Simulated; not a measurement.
# C2H9InSn at 2 levels of theory: results, times and hardware

C2H9InSn (SMILES C[CH]([InH2])[SnH3]) has 13 atoms, and is taken here as neutral and with spin multiplicity 3, which need not be its ground state. A run at the B2GP-PLYP/x2c-TZVPPall level (308 basis functions) took 36 s, on 4 threads of an AMD EPYC 9R45 (Zen 5).

Neighbour distances include: Sn–C 2.16 Å, In–C 2.16 Å, C–C 1.53 Å, Sn–H 1.71 to 1.72 Å. Single point with forces, run with an electronic-structure code. Settings: x2c-TZVPPall (308 functions); unrestricted. B2GP-PLYP (38 frozen orbitals) took 36 s on 4 threads of an AMD EPYC 9R45 (Zen 5). Result: energy −12137.37488 hartree.

Another geometry was used too. Neighbour distances include: Sn–C 2.16 Å, In–C 2.17 Å, C–C 1.75 Å, Sn–H 1.34 to 1.98 Å. No bond of normal length joins C2H8InSn and H, which come within 1.47 Å. The geometry need not be a minimum. Single point, computed with an electronic-structure code. Settings: ANO-RCC-VTZP (322 functions); unrestricted. LC-ωPBE took 13 s on 4 threads of an AMD EPYC 9R45 (Zen 5). Result: energy −12137.75322 hartree.

The B2GP-PLYP/x2c-TZVPPall run was launched with `dft run in.yaml --threads 4 --pin off --events-out ev --progress --plain --max-ram 10444MiB`.

Each time is the wall time of a single run on a host shared with other jobs, which makes it rough. The times of the program are those of a development build of December 2026. Unless noted, its times include a search for a lower state from other starts. The results hold for the settings shown, and need not be converged.
